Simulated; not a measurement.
# In3: results and run times by method

In3 has 3 atoms, and is taken here with a charge of +1 and with spin multiplicity 5, which need not be its ground state. A run at the RPA@PBE/def2-TZVP level (150 basis functions) needed 15 s, on 2 threads of an AMD EPYC 7R43 (Zen 3), building on an earlier run. Every run below took under a minute.

Neighbour distances: In–In 2.76 Å. Single points, computed with an electronic-structure code. Settings: def2-TZVP (150 functions); unrestricted; no search from other starts; core potential; started from an earlier run. Each one ran with 2 threads of an AMD EPYC 7R43 (Zen 3).

| Method | Energy (hartree) | Correlation energy (hartree) | Wall time | Notes |
| --- | --- | --- | --- | --- |
| PBE-D4 | −570.15219 | – | 7.5 s |  |
| B97M-V | −570.13032 | – | 26 s |  |
| r²SCAN-D4 | −570.35022 | – | 13 s |  |
| HF | −567.43028 | – | 9.5 s |  |
| B3LYP-D4 | −570.34017 | – | 15 s |  |
| PBE0-D4 | −570.14134 | – | 13 s |  |
| ωB97M-V | −569.95872 | – | 43 s |  |
| PBE-QIDH | −569.50790 | – | 18 s | 12 frozen orbitals |
| MP2 | −568.16678 | −0.73648 | 9.5 s | 12 frozen orbitals |
| RPA@PBE | −568.41178 | −1.04446 | 15 s | 12 frozen orbitals |

No ratio to PBE-D4 is drawn for the higher levels, because of a start from an earlier run.

The RPA@PBE run was launched with `dft run in.yaml --threads 2 --pin off --events-out ev --progress --plain --max-ram 4352MiB`.

Times are wall-clock times, each measured once on a shared host, where other jobs can slow it. The times of the program are those of a development build of December 2026. The results hold for the settings shown, and need not be converged.
